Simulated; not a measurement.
# CH6BF2NSi: results and run times by method

CH6BF2NSi (SMILES BC(F)[SiH](N)F) has 12 atoms, and is taken here as neutral and with spin multiplicity 1. A geometry optimisation at the PBE0/6-31G level (70 basis functions) needed 42 s, on 1 thread of an Intel Xeon 6975P-C (Granite Rapids). Every run below took under a minute.

Neighbour distances at the start include: Si–F 1.72 Å, Si–N 1.74 Å, Si–C 1.93 Å, C–F 1.40 Å. Geometry optimisations, run with an electronic-structure code.

| Method | Basis | Energy (hartree) | Dipole (D) | Wall time | Hardware | Notes |
| --- | --- | --- | --- | --- | --- | --- |
| PBE0 | 6-31G (70 functions) | −609.95636 | 2.88 | 42 s | 1 thread, Intel Xeon 6975P-C (Granite Rapids) | no search from other starts |
| r²SCANh-D4 | def2-SVP (118 functions) | −610.02091 | 2.22 | 39 s | 2 threads, AMD EPYC 9B45 (Zen 5) |  |

No ratio is drawn from the two times, since the runs differ in hardware and settings.

The PBE0/6-31G run was launched with `dft run input.yaml --threads 1 --pin off --max-ram 2048MiB --backend cpu --events-out ev --progress --plain --runs-dir out`.

Times are wall-clock times, each measured once on a host shared with other jobs, which makes it rough. The program was a development build of December 2026, and later builds may differ in speed. Unless noted, its times include a search for a lower state from other starts. Results belong to these settings; their convergence is not shown here.
